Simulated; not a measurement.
# How long does r²SCAN take for MnAs?

The system is a crystal of composition MnAs. A run at the r²SCAN level (2 atoms, 16×16×16 k mesh) needed 21 s, on 1 thread of an AMD EPYC 9R45 (Zen 5).

Cell: 2 atoms, space group Fm-3m, edges of 3.654 Å, angles of 60°, 17.25 Å³ per atom. Single points with forces, stress and populations, computed with an electronic-structure code. Settings: a 16×16×16 k mesh; spin-polarised.
- PBE (plane waves to 420 eV with PAW; also bands on a path, DOS, Bader charges and fields on a grid): 95 s on 1 thread of an Intel Xeon at 2.5 GHz (Skylake/Cascade Lake); no gap, pressure 0.0 GPa, net moment 3.70 μB
- r²SCAN (plane waves to 500 eV with PAW): 21 s on 1 thread of an AMD EPYC 9R45 (Zen 5); no gap, pressure 3.0 GPa, net moment 3.95 μB

No ratio is drawn from the two times, since the runs differ in hardware and settings.

The r²SCAN run was launched with `dft run input.yaml --threads 1 --pin off --max-ram 2560MiB --backend cpu --events-out ev --progress --plain --runs-dir out`.

Times are wall-clock times, each measured once on a shared host, where other jobs can slow it. The program was a development build of December 2026, and later builds may differ in speed. With spin, its times can include a search for a lower state. Some runs may not have reached the lowest state. The results hold for the settings shown, and need not be converged.
